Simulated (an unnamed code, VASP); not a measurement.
# TlAlO2: PBEsol and r²SCAN

The system is a crystal of composition TlAlO2. A relaxation of cell and atoms at the r²SCAN+rVV10 level (8 atoms, 8×8×2 k mesh) needed 30 s in the unnamed code, on 4 threads of an Arm Neoverse V1.

Starting cell: 8 atoms, space group P4/nmm, edges of 3.018, 3.018 and 11.787 Å, angles of 90°, 13.42 Å³ per atom. Relaxation of cell and atoms, computed with the unnamed code. Settings: plane waves to 500 eV with PAW; an 8×8×2 k mesh; no spin polarisation. r²SCAN+rVV10 took 30 s on 4 threads of an Arm Neoverse V1. Result: relaxed volume 13.36 Å³/atom, gap 1.51 eV.

The cell is the same as at the start above. Single point with forces, stress and fields on a grid, computed with VASP 6.6.1. Settings: plane waves to 600 eV with PAW (Al, O, Tl_d); an 8×8×4 k mesh; no spin polarisation; PBEsol. Result: gap 1.10 eV, pressure 0.0 GPa, largest force 0.072 eV/Å.

The r²SCAN+rVV10 run was launched with `dft run input.yaml --threads 4 --pin off --max-ram 4608MiB --backend cpu --events-out ev --progress --plain --runs-dir out`.

Each time is the wall time of a single run on a host shared with other jobs, which makes it rough. The unnamed code was a development build of December 2026, and later builds may differ in speed. Gaps are read on the k mesh, which can miss the band edges. Results belong to these settings; their convergence is not shown here.
